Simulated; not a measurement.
# What PBE and r²SCAN cost for Bi6Te

The system is a crystal of composition Bi6Te. A run at the r²SCAN level (7 atoms, 12×12×4 k mesh) needed 54 s, on 1 thread of an AMD EPYC 9R45 (Zen 5).

Cell: 7 atoms, space group P-3m1, edges of 4.465, 4.465 and 14.234 Å, angles of 90°, 90° and 120°, 35.11 Å³ per atom. Single points with forces and stress, computed with an electronic-structure code. Settings: no spin polarisation. Each one ran with 1 thread of an AMD EPYC 9R45 (Zen 5).

| Method | Basis | k mesh | Gap (eV) | Pressure (GPa) | Largest force (eV/Å) | Wall time |
| --- | --- | --- | --- | --- | --- | --- |
| PBE | PAW, 420 eV | 6×6×2 | none | 0.1 | 0.043 | 6.0 s |
| r²SCAN | PAW, 500 eV | 12×12×4 | none | −0.9 | 0.140 | 54 s |

No cost ratio is given, since the runs differ in settings.

The r²SCAN run was launched with `dft run input.yaml --threads 1 --pin off --max-ram 2560MiB --backend cpu --events-out ev --progress --plain --runs-dir out`.

Times are wall-clock times, each measured once on a shared host, where other jobs can slow it. The program was a development build of December 2026, and later builds may differ in speed. Results belong to these settings; their convergence is not shown here.
